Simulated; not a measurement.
Timings for InSnSiNH4: HF and r²SCAN

InSnSiNH4 has 8 atoms, and is taken here as neutral and with spin multiplicity 1. A run at the r²SCAN-D4/def2-SVP level (104 basis functions) finished in 2.8 s, on 2 threads of an Arm Neoverse V1. Every run below took under ten seconds.

Neighbour distances include: Sn–Si 2.65 Å, In–Si 3.05 Å, In–N 2.53 Å, Si–N 1.81 Å. No bond of normal length joins InSnSiNH3 and H, which come within 2.30 Å. Single points, run with an electronic-structure code. Hardware for each run: 2 threads of an Arm Neoverse V1.

Method     Basis                     Energy (hartree)  Wall time  Notes
r²SCAN-D4  def2-SVP (104 functions)  −751.00394        2.8 s      no search from other starts; core potential
HF         STO-3G (72 functions)     −11987.66500      1.9 s

No ratio is drawn from the two times, since the runs differ in settings.

The r²SCAN-D4/def2-SVP run was launched with:
    dft run input.yaml --threads 2 --pin off --max-ram 4350MiB --events-out events.jsonl --progress --plain --runs-dir runs

Times are wall-clock times, each measured once on a host shared with other jobs, which makes it rough. The times of the program are those of a development build of December 2026. Unless noted, its times include a search for a lower state from other starts. The results hold for the settings shown, and need not be converged.
